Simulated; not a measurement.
# Timings for Li14: PBE, CCSD(T) and more

Li14 has 14 atoms, and is taken here with a charge of +1 and with spin multiplicity 2. A run at the CCSD(T)/def2-SVP level (126 basis functions) needed 56 s, on 4 threads of an Intel Xeon 6975P-C (Granite Rapids), building on an earlier run. Every run below took under a minute.

Neighbour distances: Li–Li 2.64 to 3.19 Å. Single points, run with an electronic-structure code. Settings: unrestricted; no search from other starts; started from an earlier run. Each one ran with 4 threads of an Intel Xeon 6975P-C (Granite Rapids).

| Method | Basis | Energy (hartree) | Correlation energy (hartree) | Wall time | Notes |
| --- | --- | --- | --- | --- | --- |
| PBE | def2-TZVP (196 functions) | −104.86192 | – | 3.8 s | also forces |
| r²SCAN | def2-TZVP (196 functions) | −105.09489 | – | 18 s |  |
| HSE06 | def2-TZVP (196 functions) | −104.90227 | – | 6.0 s |  |
| PBE0 | def2-TZVP (196 functions) | −104.91640 | – | 7.5 s |  |
| ωB97X-V | def2-TZVP (196 functions) | −105.07160 | – | 32 s |  |
| B2PLYP | def2-TZVP (196 functions) | −105.02869 | – | 7.5 s | no frozen orbitals |
| MP2 | def2-TZVP (196 functions) | −104.73147 | −0.58117 | 5.5 s | no frozen orbitals |
| CCSD(T) | def2-SVP (126 functions) | −104.33950 | −0.28324 | 56 s | no frozen orbitals |

No ratio to PBE/def2-TZVP is drawn for the higher levels, since the runs differ in settings. ⟨S²⟩ of the unrestricted determinant reaches 2.68, against 0.75 for a pure spin state. The T1 diagnostic reaches 0.082, so coupled cluster is less dependable here than usual.

The CCSD(T)/def2-SVP run was launched with `dft run in.yaml --threads 4 --pin off --events-out ev --progress --plain --max-ram 4787MiB`.

Times are wall-clock times, each measured once on a host shared with other jobs, which makes it rough. The times of the program are those of a development build of December 2026. Results belong to these settings; their convergence is not shown here.
